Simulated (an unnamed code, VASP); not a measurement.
# Si62: results and run times by method

The system is a supercell of composition Si62 with a charge of −2 per cell. A run at the HSE06 level (62 atoms, 1×1×1 k mesh) needed 9.5 min in VASP, with 1 MPI rank on an AMD EPYC (Zen 5).

Cell: 62 atoms, edges of 10.866 Å, angles of 90°, 20.69 Å³ per atom. Single points with forces and stress, computed with VASP 6.6.1. Settings: plane waves to 400 eV with PAW (Si); a 1×1×1 k mesh; no spin polarisation.

| Method | Largest force (eV/Å) | Wall time | Hardware | Notes |
| --- | --- | --- | --- | --- |
| PBEsol | 0.011 | 5.5 min | 1 MPI rank, Intel Xeon Platinum 8481C (Sapphire Rapids) |  |
| HSE06 | 0.140 | 9.5 min | 1 MPI rank, AMD EPYC (Zen 5) | PRECFOCK = Fast |

No ratio is drawn from the two times, since the runs differ in hardware. The time of HSE06 includes a first step with PBE, which took 2.0 min. A busy host probably lengthened the run of PBEsol.

Cell: 62 atoms, edges of 10.866 Å, angles of 90°, 20.69 Å³ per atom. Its atoms' positions may differ from those above. Single point with forces, populations and analysis of states, run with the unnamed code. Settings: plane waves to 500 eV with PAW; a 1×1×1 shifted k mesh; spin-polarised; symmetry off. r²SCAN result: gap 0.62 eV, largest force 0.196 eV/Å, net moment 4.00 μB.

Each step of the HSE06 run was launched with `mpirun -np 1 vasp_gam > vasp.out`.

Each time is the wall time of a single run on a shared host, where other jobs can slow it. The unnamed code was a development build of December 2026. Gaps lie between the cell's highest filled and lowest empty level on the k mesh. The results hold for the settings shown, and need not be converged.
